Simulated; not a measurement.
# C3H5FOS2 at 4 levels of theory: results, times and hardware

C3H5FOS2 (SMILES O=CCSSCF) has 12 atoms, and is taken here as neutral and with spin multiplicity 1. A run at the CCSD(T)/def2-SVP level (131 basis functions) needed 17 s, on 4 threads of an Arm Neoverse V1. Every run below took under a minute.

Neighbour distances include: S–S 2.07 Å, C–S 1.80 to 1.82 Å, C–F 1.36 Å, C–O 1.20 Å. Single points, run with an electronic-structure code. Hardware for each run: 4 threads of an Arm Neoverse V1.
- PBE0 (def2-SVPD, 200 functions; also forces): 5.4 s; energy −1087.72911 hartree, HOMO–LUMO gap 6.04 eV, dipole 2.73 D
- MP2 (def2-TZVPP, 309 functions; 15 frozen orbitals): 7.2 s; energy −1087.32131 hartree, correlation energy −1.31921 hartree
- CCSD(T) (def2-SVP, 131 functions; 15 frozen orbitals): 17 s; energy −1086.48771 hartree, correlation energy −1.11943 hartree

No ratio to PBE0/def2-SVPD is drawn for MP2/def2-TZVPP or CCSD(T)/def2-SVP, since the runs differ in settings.

Another geometry was used too. Neighbour distances include: S–S 2.03 Å, C–S 1.83 to 1.84 Å, C–F 1.36 Å, C–O 1.20 Å. Single point, computed with an electronic-structure code. Settings: def2-SVP (131 functions); no search from other starts. r²SCAN-D4 took 1.7 s on 4 threads of an Arm Neoverse V1. Result: energy −1088.08086 hartree.

The CCSD(T)/def2-SVP run was launched with `dft run input.yaml --threads 4 --pin off --max-ram 7830MiB --events-out events.jsonl --progress --plain --runs-dir runs`.

Times are wall-clock times, each measured once on a host shared with other jobs, which makes it rough. The program was a development build of December 2026, and later builds may differ in speed. Unless noted, its times include a search for a lower state from other starts. The results hold for the settings shown, and need not be converged.
